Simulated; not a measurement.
# The cost of calculations on CCl3NOSi

CCl3NOSi has 7 atoms, and is taken here with a charge of +1 and with spin multiplicity 2. A run at the PBE0-D3(BJ)-ATM/cc-pVTZ-DK level (226 basis functions) needed 52 s, on 4 threads of an Intel Xeon 6975P-C (Granite Rapids). Every run below took under five minutes.

Neighbour distances: Si–Cl 2.02 Å, Si–N 1.68 Å, C–O 1.16 Å, C–N 1.20 Å. Single points, computed with an electronic-structure code. Settings: unrestricted. Each run used 4 threads of an Intel Xeon 6975P-C (Granite Rapids).

| Method | Basis | Energy (hartree) | Wall time | Notes |
| --- | --- | --- | --- | --- |
| r²SCAN+rVV10 | def2-TZVPD (295 functions) | −1837.78713 | 66 s |  |
| PBE0-D3(BJ)-ATM | cc-pVTZ-DK (226 functions) | −1842.32116 | 52 s | also forces |

No ratio is drawn from the two times, since the runs differ in settings.

The PBE0-D3(BJ)-ATM/cc-pVTZ-DK run was launched with `dft run in.yaml --threads 4 --pin off --events-out ev --progress --plain --max-ram 10444MiB`.

Times are wall-clock times, each measured once on a shared host, where other jobs can slow it. The program was a development build of December 2026, and later builds may differ in speed. Unless noted, its times include a search for a lower state from other starts. Results belong to these settings; their convergence is not shown here.
